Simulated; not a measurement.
# GeSiH6O2 at 9 levels of theory: results, times and hardware

GeSiH6O2 has 10 atoms, and is taken here with a charge of +1 and with spin multiplicity 2. A run at the CCSD(T)/def2-SVP level (108 basis functions) took 3.9 min, on 1 thread of an AMD EPYC 9R14 (Zen 4).

Neighbour distances include: Ge–O 1.78 Å, Si–O 1.63 to 1.64 Å, Ge–H 1.53 to 1.54 Å, Si–H 1.48 Å. Single points, run with an electronic-structure code. Settings: def2-SVP (108 functions); unrestricted. Hardware for each run: 1 thread of an AMD EPYC 9R14 (Zen 4).

| Method | Energy (hartree) | Correlation energy (hartree) | Wall time | Notes |
| --- | --- | --- | --- | --- |
| PBE | −2519.16221 | – | 30 s |  |
| revPBE | −2519.52376 | – | 25 s |  |
| r²SCAN | −2519.68726 | – | 49 s |  |
| HF | −2516.77208 | – | 23 s |  |
| B3LYP | −2519.85485 | – | 37 s |  |
| BHLYP | −2519.67844 | – | 26 s |  |
| PBE0 | −2519.23391 | – | 34 s |  |
| MP2 | −2517.42803 | −0.65595 | 24 s | 16 frozen orbitals |
| CCSD(T) | −2517.49960 | −0.72752 | 3.9 min | 16 frozen orbitals |

No ratio to PBE is drawn for the higher levels, because of different settings or searches for a lower state. MP2 gives 90 % of the correlation energy of CCSD(T). The T1 diagnostic reaches 0.070, so coupled cluster is less dependable here than usual.

The CCSD(T) run was launched with `dft run job.yaml --threads 1 --pin off --max-ram 2610MiB --events-out events.jsonl --progress --plain --runs-dir runs`.

Each time is the wall time of a single run on a host shared with other jobs, which makes it rough. The program was a development build of December 2026, and later builds may differ in speed. Unless noted, its times include a search for a lower state from other starts. Results belong to these settings; their convergence is not shown here.
